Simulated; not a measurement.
# The cost of calculations on B3SiN3H7Cl

B3SiN3H7Cl (SMILES [SiH3]N1BNB(Cl)NB1) has 15 atoms, and is taken here as neutral and with spin multiplicity 1. A run at the CCSD(T)/def2-SVP level (155 basis functions) needed 1.9 min, on 2 threads of an Intel Xeon at 2.5 GHz (Skylake/Cascade Lake).

Neighbour distances include: B–Cl 1.78 Å, Si–N 1.77 Å, B–N 1.42 to 1.44 Å, Si–H 1.49 Å. Single points, computed with an electronic-structure code. Each run used 2 threads of an Intel Xeon at 2.5 GHz (Skylake/Cascade Lake).
- MP2 (def2-TZVPP, 368 functions; 16 frozen orbitals): 50 s; energy −991.56677 hartree, correlation energy −1.20661 hartree
- CCSD(T) (def2-SVP, 155 functions; 16 frozen orbitals): 1.9 min; energy −990.89544 hartree, correlation energy −1.06202 hartree

No cost ratio is given, since the runs differ in settings.

Another geometry was used too. Neighbour distances include: B–Cl 1.75 Å, Si–N 1.76 Å, B–N 1.41 to 1.43 Å, Si–H 1.46 to 1.47 Å. Single point, computed with an electronic-structure code. Settings: def2-SVP (155 functions); no search from other starts. r²SCAN-D4 took 7.5 s on 2 threads of an Intel Xeon at 2.5 GHz (Skylake/Cascade Lake). Result: energy −992.41722 hartree, HOMO–LUMO gap 6.50 eV.

The CCSD(T)/def2-SVP run was launched with `dft run input.yaml --threads 2 --pin off --max-ram 5220MiB --events-out events.jsonl --progress --plain --runs-dir runs`.

Times are wall-clock times, each measured once on a host shared with other jobs, which makes it rough. The times of the program are those of a development build of December 2026. Unless noted, its times include a search for a lower state from other starts. Results belong to these settings; their convergence is not shown here.
